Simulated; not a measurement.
# What PBE and PBE0 cost for Ga3H5O7

Ga3H5O7 has 15 atoms, and is taken here with a charge of −1 and with spin multiplicity 2. A run at the PBE0-D4/def2-TZVP level (391 basis functions) took 87 s, on 4 threads of an Arm Neoverse N1. Every run below took under five minutes.

Neighbour distances include: Ga–Ga 2.87 to 2.95 Å, Ga–O 1.67 to 2.05 Å, O–O 1.44 Å, Ga–H 1.54 Å. Single points, run with an electronic-structure code. Settings: def2-TZVP (391 functions); unrestricted; no search from other starts. Each run used 4 threads of an Arm Neoverse N1.

| Method | Energy (hartree) | Wall time | Notes |
| --- | --- | --- | --- |
| PBE-D4 | −6303.14054 | 34 s | started from an earlier run |
| BHLYP-D4 | −6304.19306 | 88 s | started from an earlier run |
| PBE0-D4 | −6303.21930 | 87 s |  |

No ratio to PBE-D4 is drawn for BHLYP-D4 or PBE0-D4, because of different settings or a start from an earlier run. The highest filled level lies above zero in at least one run, where the extra charge is then held only by the finite basis.

The PBE0-D4 run was launched with `dft run in.yaml --threads 4 --pin off --events-out ev --progress --plain --max-ram 6963MiB`.

Times are wall-clock times, each measured once on a shared host, where other jobs can slow it. The program was a development build of December 2026, and later builds may differ in speed. Results belong to these settings; their convergence is not shown here.
